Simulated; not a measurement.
# Timings for C2H6AlBr: PBE, CCSD(T) and more

C2H6AlBr (SMILES [AlH2][CH2]CBr) has 10 atoms, and is taken here as neutral and with spin multiplicity 1. A run at the CCSD(T)/def2-TZVPP level (236 basis functions) finished in 37 s, on 4 threads of an AMD EPYC 9R45 (Zen 5). Every run below took under a minute.

Neighbour distances include: C–Br 1.97 Å, Al–C 1.97 Å, C–C 1.50 Å, Al–H 1.59 Å. Single points, computed with an electronic-structure code. Hardware for each run: 4 threads of an AMD EPYC 9R45 (Zen 5).

| Method | Basis | Energy (hartree) | Correlation energy (hartree) | HOMO–LUMO gap (eV) | Dipole (D) | Wall time | Notes |
| --- | --- | --- | --- | --- | --- | --- | --- |
| PBE-D4 | def2-TZVPP (236 functions) | −2895.79242 | – | 3.85 | 1.95 | 0.95 s | also forces |
| r²SCAN-D4 | def2-TZVPP (236 functions) | −2896.33478 | – | 4.47 | 2.11 | 1.6 s | also forces |
| PBE0-D4 | def2-TZVPP (236 functions) | −2895.92034 | – | 5.86 | – | 1.2 s |  |
| ωB97M-V | def2-TZVPP (236 functions) | −2896.21497 | – | 9.63 | 2.01 | 3.9 s | also forces |
| ωB97X-V | def2-TZVPP (236 functions) | −2896.13101 | – | 10.09 | – | 2.8 s |  |
| B2PLYP | def2-TZVPP (236 functions) | −2895.84893 | – | – | – | 2.0 s | 16 frozen orbitals |
| MP2 | def2-QZVPP (453 functions) | −2894.70040 | −1.05467 | – | – | 8.0 s | 16 frozen orbitals |
| CCSD(T) | def2-TZVPP (236 functions) | −2894.36318 | −0.77776 | – | – | 37 s | 16 frozen orbitals |

With matching settings and hardware, B2PLYP/def2-TZVPP took about 1.7 times as long as PBE0-D4/def2-TZVPP, and CCSD(T)/def2-TZVPP about 30 times. No ratio to PBE0-D4/def2-TZVPP is drawn for MP2/def2-QZVPP, since the runs differ in settings.

The CCSD(T)/def2-TZVPP run was launched with `dft run in.yaml --threads 4 --pin off --events-out ev --progress --plain --max-ram 10444MiB`.

Each time is the wall time of a single run on a shared host, where other jobs can slow it. The times of the program are those of a development build of December 2026. Unless noted, its times include a search for a lower state from other starts. The results hold for the settings shown, and need not be converged.
